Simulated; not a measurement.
# C2H3BClNO at 11 levels of theory: results, times and hardware

C2H3BClNO (SMILES CB(Cl)N=C=O) has 9 atoms, and is taken here as neutral and with spin multiplicity 1. A run at the CCSD(T)/def2-TZVPP level (239 basis functions) took 2.4 min, on 4 threads of an Arm Neoverse V1.

Neighbour distances include: B–Cl 1.77 Å, C–O 1.16 Å, C–N 1.20 Å, B–N 1.42 Å. Single points, run with an electronic-structure code. Each run used 4 threads of an Arm Neoverse V1.

| Method | Basis | Energy (hartree) | Correlation energy (hartree) | HOMO–LUMO gap (eV) | Dipole (D) | Wall time | Notes |
| --- | --- | --- | --- | --- | --- | --- | --- |
| LDA | def2-TZVPP (239 functions) | −689.80022 | – | 4.96 | – | 1.1 s |  |
| revPBE-D4 | def2-TZVPP (239 functions) | −693.12618 | – | 5.11 | – | 1.8 s |  |
| B97M-V | def2-TZVPP (239 functions) | −693.12141 | – | 5.88 | – | 8.0 s |  |
| r²SCAN-D4 | def2-TZVPP (239 functions) | −693.09942 | – | 5.68 | 1.68 | 4.2 s | also forces |
| CAM-B3LYP-D4 | def2-TZVPP (239 functions) | −693.16498 | – | 9.90 | – | 3.1 s |  |
| HSE06-D4 | def2-TZVPP (239 functions) | −692.81574 | – | 6.62 | – | 2.9 s |  |
| PBE0-D4 | def2-TZVPP (239 functions) | −692.83573 | – | 7.41 | – | 2.5 s |  |
| B2PLYP | def2-TZVPP (239 functions) | −692.94402 | – | – | – | 5.5 s | 10 frozen orbitals |
| MP2 | def2-QZVPP (445 functions) | −692.31298 | −1.09810 | – | – | 18 s | 10 frozen orbitals |
| RPA@PBE | def2-TZVPP (239 functions) | −692.73598 | −1.61093 | – | – | 4.4 s | 10 frozen orbitals |
| CCSD(T) | def2-TZVPP (239 functions) | −692.28766 | −1.09524 | – | – | 2.4 min | 10 frozen orbitals |

At the same numerical settings on the same kind of machine, B2PLYP/def2-TZVPP took about 4.8 times as long as LDA/def2-TZVPP, RPA@PBE/def2-TZVPP about 3.8 times and CCSD(T)/def2-TZVPP about 120 times. No ratio to LDA/def2-TZVPP is drawn for r²SCAN-D4/def2-TZVPP or MP2/def2-QZVPP, since the runs differ in settings.

The CCSD(T)/def2-TZVPP run was launched with `dft run in.yaml --threads 4 --pin off --events-out ev --progress --plain --max-ram 10444MiB`.

Each time is the wall time of a single run on a host shared with other jobs, which makes it rough. The program was a development build of December 2026, and later builds may differ in speed. Unless noted, its times include a search for a lower state from other starts. Results belong to these settings; their convergence is not shown here.
